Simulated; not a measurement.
# C2H7AlS: results and run times by method

C2H7AlS has 11 atoms, and is taken here as neutral and with spin multiplicity 1. A run at the CCSD(T)/def2-TZVPP level (244 basis functions) needed 8.1 min, on 2 threads of an Arm Neoverse V1. Every run below took under ten minutes.

Neighbour distances include: Al–S 2.46 Å, C–S 1.88 Å, Al–C 1.96 Å, C–C 1.51 Å. Single points, run with an electronic-structure code. Hardware for each run: 2 threads of an Arm Neoverse V1.

| Method | Basis | Energy (hartree) | Correlation energy (hartree) | HOMO–LUMO gap (eV) | Dipole (D) | Wall time | Notes |
| --- | --- | --- | --- | --- | --- | --- | --- |
| LDA | def2-TZVPP (244 functions) | −717.88116 | – | 4.55 | – | 2.1 s |  |
| BLYP-D4 | def2-TZVPP (244 functions) | −721.04732 | – | 4.59 | – | 3.5 s |  |
| B97M-V | def2-TZVPP (244 functions) | −720.93245 | – | 5.12 | – | 16 s |  |
| r²SCAN-D4 | def2-TZVPP (244 functions) | −720.97901 | – | 5.15 | 1.97 | 8.0 s | also forces |
| HSE06-D4 | def2-TZVPP (244 functions) | −720.71566 | – | 5.88 | – | 5.5 s |  |
| PBE0-D4 | def2-TZVPP (244 functions) | −720.73500 | – | 6.65 | – | 4.9 s |  |
| r²SCAN0-D4 | def2-TZVPP (244 functions) | −720.96424 | – | 7.00 | – | 8.5 s |  |
| PBE-QIDH | def2-TZVPP (244 functions) | −720.54366 | – | – | – | 9.0 s | 12 frozen orbitals |
| MP2 | def2-QZVPP (464 functions) | −719.97872 | −0.66351 | – | – | 34 s | 12 frozen orbitals |
| RPA@PBE | def2-TZVPP (244 functions) | −720.33392 | −1.08975 | – | – | 8.0 s | 12 frozen orbitals |
| CCSD(T) | def2-TZVPP (244 functions) | −719.99412 | −0.70104 | – | – | 8.1 min | 12 frozen orbitals |

At the same numerical settings on the same kind of machine, PBE-QIDH/def2-TZVPP took about 4.3 times as long as LDA/def2-TZVPP, RPA@PBE/def2-TZVPP about 3.8 times and CCSD(T)/def2-TZVPP about 230 times. No ratio to LDA/def2-TZVPP is drawn for r²SCAN-D4/def2-TZVPP or MP2/def2-QZVPP, since the runs differ in settings.

The CCSD(T)/def2-TZVPP run was launched with `dft run in.yaml --threads 2 --pin off --events-out ev --progress --plain --max-ram 4352MiB`.

Times are wall-clock times, each measured once on a host shared with other jobs, which makes it rough. The times of the program are those of a development build of December 2026. Unless noted, its times include a search for a lower state from other starts. Results belong to these settings; their convergence is not shown here.
